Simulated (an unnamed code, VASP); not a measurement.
# How long does r²SCAN take for Ru19Ir?

The system is a slab of composition Ru19Ir. A relaxation of the atoms at the r²SCAN+rVV10 level (20 atoms, 9×9×1 k mesh) needed 5.4 min in the unnamed code, on 4 threads of an Intel Xeon Platinum 8375C (Ice Lake).

Starting cell: 20 atoms, edges of 5.392, 5.392 and 20.519 Å, angles of 90°, 90° and 120°. Relaxation of the atoms, computed with the unnamed code. Settings: plane waves to 500 eV with PAW (an earlier set); a 9×9×1 k mesh; no spin polarisation. r²SCAN+rVV10 took 5.4 min on 4 threads of an Intel Xeon Platinum 8375C (Ice Lake). Result: no gap.

Another structure of this composition: 20 atoms, edges of 5.440, 5.440 and 20.594 Å, angles of 90°, 90° and 120°. Single point with forces and stress, computed with VASP 6.6.1. Settings: plane waves to 400 eV with PAW (Ir, Ru_pv); a 12×12×1 k mesh; no spin polarisation; PBE. Result: no gap, largest force 0.077 eV/Å.

The r²SCAN+rVV10 run was launched with `dft run input.yaml --threads 4 --pin off --max-ram 12288MiB --backend cpu --events-out ev --progress --plain --runs-dir out`.

Times are wall-clock times, each measured once on a shared host, where other jobs can slow it. The unnamed code was a development build of December 2026, and later builds may differ in speed. Results belong to these settings; their convergence is not shown here.
